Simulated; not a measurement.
# The cost of calculations on C3H2S

C3H2S has 6 atoms, and is taken here with a charge of +1 and with spin multiplicity 2. A run at the CCSD(T)/def2-TZVPP level (163 basis functions) finished in 84 s, on 2 threads of an Arm Neoverse V2. Every run below took under five minutes.

Neighbour distances: C–S 1.62 Å, C–C 1.20 to 1.41 Å, C–H 1.07 to 1.09 Å. Single points, run with an electronic-structure code. Settings: unrestricted. Each one ran with 2 threads of an Arm Neoverse V2.

| Method | Basis | Energy (hartree) | Correlation energy (hartree) | Wall time | Notes |
| --- | --- | --- | --- | --- | --- |
| PBE-D4 | def2-TZVPP (163 functions) | −513.02449 | – | 3.2 s |  |
| r²SCAN-D4 | def2-TZVPP (163 functions) | −513.24203 | – | 7.5 s |  |
| B3LYP-D4 | def2-TZVPP (163 functions) | −513.36439 | – | 3.8 s |  |
| PBE0-D4 | def2-TZVPP (163 functions) | −513.05476 | – | 4.4 s |  |
| ωB97M-V | def2-TZVPP (163 functions) | −513.26698 | – | 12 s |  |
| B2PLYP | def2-TZVPP (163 functions) | −513.11192 | – | 11 s | 8 frozen orbitals |
| MP2 | def2-QZVPP (301 functions) | −512.57896 | −0.59521 | 83 s | 8 frozen orbitals |
| CCSD(T) | def2-TZVPP (163 functions) | −512.60271 | −0.63463 | 84 s | 8 frozen orbitals |

No ratio to PBE-D4/def2-TZVPP is drawn for the higher levels, because of different settings or searches for a lower state. ⟨S²⟩ of the unrestricted determinant reaches 1.15, against 0.75 for a pure spin state. The T1 diagnostic reaches 0.046, so coupled cluster is less dependable here than usual.

The CCSD(T)/def2-TZVPP run was launched with `dft run in.yaml --threads 2 --pin off --events-out ev --progress --plain --max-ram 4352MiB`.

Each time is the wall time of a single run on a shared host, where other jobs can slow it. The program was a development build of December 2026, and later builds may differ in speed. Unless noted, its times include a search for a lower state from other starts. The results hold for the settings shown, and need not be converged.
